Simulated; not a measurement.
# Timings for AlBPN: HF and r²SCAN

AlBPN (SMILES [Al+]1[B-]2=P[N]12) has 4 atoms, and is taken here as neutral and with spin multiplicity 1. A run at the r²SCAN-D4/def2-SVP level (64 basis functions) took 1.1 s, on 2 threads of an Arm Neoverse V1. Every run below took under ten seconds.

Neighbour distances include: P–N 1.63 Å, Al–N 1.88 Å, B–P 1.85 Å, Al–B 2.10 Å. Single points, computed with an electronic-structure code. Each run used 2 threads of an Arm Neoverse V1.

| Method | Basis | Energy (hartree) | Wall time | Notes |
| --- | --- | --- | --- | --- |
| r²SCAN-D4 | def2-SVP (64 functions) | −662.94026 | 1.1 s | no search from other starts |
| HF | STO-3G (28 functions) | −653.88378 | 0.12 s |  |

No cost ratio is given, since the runs differ in settings.

The r²SCAN-D4/def2-SVP run was launched with `dft run input.yaml --threads 2 --pin off --max-ram 4350MiB --events-out events.jsonl --progress --plain --runs-dir runs`.

Each time is the wall time of a single run on a shared host, where other jobs can slow it. The program was a development build of December 2026, and later builds may differ in speed. Unless noted, its times include a search for a lower state from other starts. The results hold for the settings shown, and need not be converged.
